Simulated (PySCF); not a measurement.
# Timings for CH3BrClGa: BLYP and PBE0

CH3BrClGa (SMILES [CH3][Ga]([Cl])[Br]) has 7 atoms, and is taken here as neutral and with spin multiplicity 1. An NMR calculation at the PBE0/pcSseg-1 level (138 basis functions) needed 10 s in PySCF, on 1 thread of an Arm Neoverse V1. Every run below took under a minute.

Neighbour distances: Ga–Br 2.30 Å, Ga–Cl 2.09 Å, Ga–C 2.04 Å, C–H 1.09 Å. NMR calculations, computed with PySCF 2.14.0 (with in-house routines). Settings: density fitting. Hardware for each run: 1 thread of an Arm Neoverse V1.
- BLYP (6-31G*, 102 functions; also field gradients and a triplet excitation): 16 s; mean C shielding 170.4 ppm, mean H shielding 31.30 ppm, HOMO–LUMO gap 4.73 eV
- PBE0 (pcSseg-1, 138 functions): 10 s; mean C shielding 176.1 ppm, mean H shielding 30.61 ppm, HOMO–LUMO gap 6.93 eV

No ratio is drawn from the two times, since the runs differ in settings.

Times are wall-clock times, each measured once on a host shared with other jobs, which makes it rough. Results belong to these settings; their convergence is not shown here.
